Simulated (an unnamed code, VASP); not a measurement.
# Cd at 6 levels of theory: results, times and hardware

The system is a crystal of composition Cd. A run at the HSE06 level (1 atom, 6×6×6 k mesh) needed 8.6 min in VASP, with 1 MPI rank on an Intel Xeon Platinum 8375C (Ice Lake).

Cell: 1 atom, space group Fm-3m, edges of 3.137 Å, angles of 60°, 21.83 Å³ per atom. Single points, computed with VASP 6.6.1. Settings: a 6×6×6 k mesh; no spin polarisation. Each run used 1 MPI rank on an Intel Xeon Platinum 8375C (Ice Lake).

| Method | Basis | Gap (eV) | Pressure (GPa) | Wall time | Notes |
| --- | --- | --- | --- | --- | --- |
| PBE | PAW (Cd), 500 eV | none | 4.4 | 3.3 s | also fields on a grid |
| r²SCAN | PAW (Cd), 520 eV | none | 2.0 | 13 s |  |
| HSE06 | PAW (Cd), 520 eV | none | 2.3 | 8.6 min |  |
| PBE0 | PAW (Cd), 520 eV | none | 2.9 | 6.5 min |  |
| r²SCAN0 | PAW (Cd), 520 eV | none | 2.3 | 10 min |  |

With matching settings and hardware, PBE0 took about 31 times as long as r²SCAN. No ratio to r²SCAN is drawn for HSE06 or r²SCAN0, because of possibly different loads on the hosts. The times of r²SCAN, HSE06, PBE0 and r²SCAN0 include a first step with PBE, which took 2.5 s, 2.9 s, 2.9 s and 3.2 s.

The cell is the same as above. Single points with forces and stress, computed with the unnamed code. Settings: no spin polarisation.

| Method | Basis | k mesh | Gap (eV) | Pressure (GPa) | Hardware | Notes |
| --- | --- | --- | --- | --- | --- | --- |
| PBE | all-electron LAPW | 10×10×10 | none | 2.4 | 1 thread, Arm Neoverse V2 |  |
| r²SCAN | norm-conserving potentials, 1388 eV | 10×10×10 | none | −0.5 | 1 thread, Arm Neoverse V2 |  |
| HSE06 | PAW, 420 eV | 6×6×6 | none | 2.3 | 2 threads, Arm Neoverse V2 | also DOS and fields on a grid |

No ratio to PBE is drawn for r²SCAN or HSE06, since the runs differ in hardware or settings.

The starting cell is the same as above. Relaxations of cell and atoms, computed with VASP 6.6.1. Settings: plane waves to 600 eV with PAW (Cd); no spin polarisation. Hardware for each run: 1 MPI rank on an Intel Xeon 6975P-C (Granite Rapids).

| Method | k mesh | Relaxed volume (Å³/atom) | Gap (eV) | Wall time |
| --- | --- | --- | --- | --- |
| PBE | 16×16×16 | 23.00 | none | 2.9 min |
| LAK | 10×10×10 | 24.53 | none | 2.1 min |

No ratio is drawn from the two times, since the runs differ in settings.

Each step of the HSE06 (VASP) run was launched with `mpirun -np 1 vasp_std > vasp.out`.

Each time is the wall time of a single run on a shared host, where other jobs can slow it. The unnamed code was a development build of December 2026. The results hold for the settings shown, and need not be converged.
